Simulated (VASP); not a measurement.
# W16S31 at 2 levels of theory: results, times and hardware

The system is a slab of composition W16S31. A run at the HSE06 level (47 atoms, 1×1×1 k mesh) took 20 min in VASP, on one NVIDIA H100 GPU and 4 MPI ranks on an AMD EPYC 7R13 (Zen 3).

Cell: 47 atoms, edges of 12.581, 12.581 and 18.000 Å, angles of 90°, 90° and 120°. Single points with forces, stress and fields on a grid, run with VASP 6.6.1. Settings: plane waves to 400 eV with PAW (S, W_sv); a 1×1×1 k mesh; no spin polarisation.

| Method | Gap (eV) | Largest force (eV/Å) | Wall time | Hardware | Notes |
| --- | --- | --- | --- | --- | --- |
| PBEsol | 1.43 | 0.024 | 16 min | 1 MPI rank, AMD EPYC (Zen 5) |  |
| HSE06 | 2.00 | 0.198 | 20 min | 1 × NVIDIA H100 + 4 MPI ranks, AMD EPYC 7R13 (Zen 3) | PRECFOCK = Fast |

No cost ratio is given, since the runs differ in hardware and settings. The gap is 0.57 eV wider with HSE06 than with PBEsol. The time of HSE06 includes a first step with PBE, which took 3.6 min. A busy host probably lengthened the run of HSE06.

Each step of the HSE06 run was launched with `mpirun -np 4 vasp_gam > vasp.out`.

Times are wall-clock times, each measured once on a host shared with other jobs, which makes it rough. Other jobs may have used the GPU too. Gaps lie between the cell's highest filled and lowest empty level on the k mesh. Results belong to these settings; their convergence is not shown here.
